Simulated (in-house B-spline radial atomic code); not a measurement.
[The picture that belongs here is missing.]

The plutonium ion Pu¹⁵⁺ in the configuration [Ne] 3s2 3p5 3d10 4s2 4p6 4d10 4f14 5s2 5p6 5d10 6s2 (3p1/2: 2, 3p3/2: 3). Method: Dirac-Hartree-Fock, average of configuration, Fermi nucleus, basis-set limit; computed with an in-house B-spline radial code.

```
Z = 94
electrons = 79.0
configuration = 1s2 2s2 2p6 3s2 3p-2 3p+3 3d10 4s2 4p6 4d10 4f14 5s2 5p6 5d10 6s2
hamiltonian = dirac
method = hf
spin_polarised = False
nucleus = fermi
rms_radius = 5.8948
mass_number = 244
atomic_mass = 244.064204401
speed_of_light = 137.035999084
```

The plot shows the radial probability densities P² (large components) of 3p3/2 and 6s.

Question: Which curve belongs to which orbital?

Answer: A is 3p3/2; B is 6s. 3p3/2: outer maximum at 0.141 bohr, ⟨r⟩ = 0.152 bohr, 1 node, eigenvalue −4974 eV; 6s: outer maximum at 1.18 bohr, ⟨r⟩ = 1.20 bohr, 5 nodes, eigenvalue −282.8 eV.

Timing: the calculation behind this took 0.92 s of wall time on one thread (processor not recorded).
